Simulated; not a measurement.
# How long does r²SCAN take for NiH2O2?

The system is a crystal of composition NiH2O2. A run at the r²SCAN level (5 atoms, 10×10×6 k mesh) finished in 14 s, on 1 thread of an Arm Neoverse V2. Every run below took under a minute.

Cell: 5 atoms, space group C2/m, edges of 3.155, 3.155 and 4.619 Å, angles of 93.3°, 93.3° and 60.4°, 7.98 Å³ per atom. Single points with forces and stress, run with an electronic-structure code. Settings: a 10×10×6 k mesh; no spin polarisation. Each run used 1 thread of an Arm Neoverse V2.
- PBE (plane waves to 420 eV with PAW): 6.3 s; no gap, pressure 0.2 GPa, largest force 1.080 eV/Å
- r²SCAN (plane waves to 500 eV with PAW): 14 s; no gap, pressure −5.1 GPa, largest force 0.766 eV/Å

No cost ratio is given, since the runs differ in settings. The forces show that the atoms are well away from equilibrium.

The r²SCAN run was launched with `dft run input.yaml --threads 1 --pin off --max-ram 2560MiB --backend cpu --events-out ev --progress --plain --runs-dir out`.

Each time is the wall time of a single run on a shared host, where other jobs can slow it. The program was a development build of December 2026, and later builds may differ in speed. Results belong to these settings; their convergence is not shown here.
